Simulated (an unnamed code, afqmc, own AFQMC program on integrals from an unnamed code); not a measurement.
# Timings for NaS: PBE, CCSD(T) and more

NaS has 2 atoms, and is taken here with a charge of +1 and with spin multiplicity 3, which need not be its ground state. A run at the CCSD(T)/def2-QZVPP level (128 basis functions) needed 14 s in the unnamed code, on 4 threads of an Arm Neoverse V1.

Neighbour distances: Na–S 2.86 Å. The geometry need not be a minimum. Single points, run with the unnamed code.

| Method | Basis | Energy (hartree) | Correlation energy (hartree) | Wall time | Hardware | Notes |
| --- | --- | --- | --- | --- | --- | --- |
| LDA | cc-pVDZ (36 functions) | −557.96397 | – | 1.3 s | 1 thread, Arm Neoverse V1 | unrestricted |
| PBE | cc-pVDZ (36 functions) | −559.91605 | – | 2.5 s | 1 thread, Arm Neoverse V1 | unrestricted |
| r²SCAN | cc-pVDZ (36 functions) | −560.15199 | – | 7.0 s | 1 thread, Arm Neoverse V1 | unrestricted |
| HF | cc-pVDZ (36 functions) | −559.18534 | – | 0.42 s | 1 thread, Arm Neoverse V1 | unrestricted |
| B3LYP | cc-pVDZ (36 functions) | −560.23885 | – | 1.6 s | 1 thread, Arm Neoverse V1 | unrestricted |
| PBE0 | cc-pVDZ (36 functions) | −559.96946 | – | 2.1 s | 1 thread, Arm Neoverse V1 | unrestricted |
| ωB97M-V | cc-pVDZ (36 functions) | −560.17502 | – | 11 s | 1 thread, Arm Neoverse V1 | unrestricted |
| B2PLYP | cc-pVDZ (36 functions) | −559.96189 | – | 3.2 s | 1 thread, Arm Neoverse V1 | 10 frozen orbitals; unrestricted |
| MP2 | cc-pVDZ (36 functions) | −559.27761 | −0.09227 | 0.51 s | 1 thread, Arm Neoverse V1 | no frozen orbitals; unrestricted |
| RPA@PBE | cc-pVDZ (36 functions) | −559.34530 | −0.16727 | 6.5 s | 1 thread, Arm Neoverse V1 | 10 frozen orbitals; unrestricted |
| SC-NEVPT2(4,4) | cc-pVDZ (36 functions) | −559.27359 | – | 2.1 s | 1 thread, Arm Neoverse V1 | frozen core; restricted open-shell |
| CCSD(T) | cc-pVDZ (36 functions) | −559.29074 | −0.10540 | 1.3 s | 1 thread, Arm Neoverse V1 | 10 frozen orbitals; unrestricted |
| CCSD(T) | def2-QZVPP (128 functions) | −559.36286 | −0.15508 | 14 s | 4 threads, Arm Neoverse V1 | 10 frozen orbitals; unrestricted |
| CCSDT(Q) | cc-pVDZ (36 functions) | −559.29118 | −0.10584 | 4.1 s | 1 thread, Arm Neoverse V1 | 10 frozen orbitals; unrestricted |
| full CI | cc-pVDZ (36 functions) | −559.29118 | – | 15 s | 1 thread, Arm Neoverse V1 | 10 frozen orbitals; restricted open-shell |

No ratio to PBE/cc-pVDZ is drawn for the higher levels, because of different hardware or settings or searches for a lower state. CCSDT(Q)/cc-pVDZ lies 0.44 millihartree below CCSD(T)/cc-pVDZ.

The geometry is the same as above. Single point, computed with afqmc (an in-house AFQMC program). Settings: cc-pVDZ (36 functions); unrestricted; 6 correlated electrons; integrals made beforehand. AFQMC/HF (phaseless, with the HF trial state; statistical error 0.81 millihartree) result: energy −559.28950 hartree.

The CCSD(T)/def2-QZVPP run was launched with `dft run in.yaml --threads 4 --pin off --events-out ev --progress --plain --max-ram 9574MiB`.

Times are wall-clock times, each measured once on a shared host, where other jobs can slow it. The times of the unnamed code are those of a development build of December 2026. Unless noted, its times include a search for a lower state from other starts. Results belong to these settings; their convergence is not shown here.
